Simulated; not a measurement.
# Timings for C3H2B: r²SCAN, MP2 and more

C3H2B (SMILES B=C=C=[CH]) has 6 atoms, and is taken here as neutral and with spin multiplicity 2. A run at the MP2/def2-TZVPP level (152 basis functions) needed 5.1 s, on 1 thread of an AMD EPYC 9R45 (Zen 5). Every run below took under ten seconds.

Neighbour distances: C–C 1.25 to 1.33 Å, B–C 1.38 Å, C–H 1.08 Å, B–H 1.19 Å. Single points, run with an electronic-structure code. Settings: unrestricted. Each one ran with 1 thread of an AMD EPYC 9R45 (Zen 5).

| Method | Basis | Energy (hartree) | Correlation energy (hartree) | Dipole (D) | Wall time | Notes |
| --- | --- | --- | --- | --- | --- | --- |
| PBE0 | def2-TZVPD (166 functions) | −140.05780 | – | 0.25 | 3.9 s | also forces |
| MP2 | def2-TZVPP (152 functions) | −139.81993 | −0.47568 | – | 5.1 s | 4 frozen orbitals |
| CCSD(T) | def2-SVP (66 functions) | −139.65927 | −0.46979 | – | 2.6 s | 4 frozen orbitals |

No ratio to PBE0/def2-TZVPD is drawn for MP2/def2-TZVPP or CCSD(T)/def2-SVP, since the runs differ in settings. ⟨S²⟩ of the unrestricted determinant reaches 1.31, against 0.75 for a pure spin state. The T1 diagnostic reaches 0.062, so coupled cluster is less dependable here than usual.

Another geometry was used too. Neighbour distances: C–C 1.23 to 1.32 Å, B–C 1.36 Å, C–H 1.05 Å, B–H 1.14 Å. Single point, computed with an electronic-structure code. Settings: def2-SVP (66 functions); unrestricted; no search from other starts. r²SCAN-D4 took 2.2 s on 1 thread of an AMD EPYC 9R45 (Zen 5). Result: energy −139.99936 hartree.

The MP2/def2-TZVPP run was launched with `dft run input.yaml --threads 1 --pin off --max-ram 2610MiB --events-out events.jsonl --progress --plain --runs-dir runs`.

Times are wall-clock times, each measured once on a host shared with other jobs, which makes it rough. The times of the program are those of a development build of December 2026. Unless noted, its times include a search for a lower state from other starts. The results hold for the settings shown, and need not be converged.
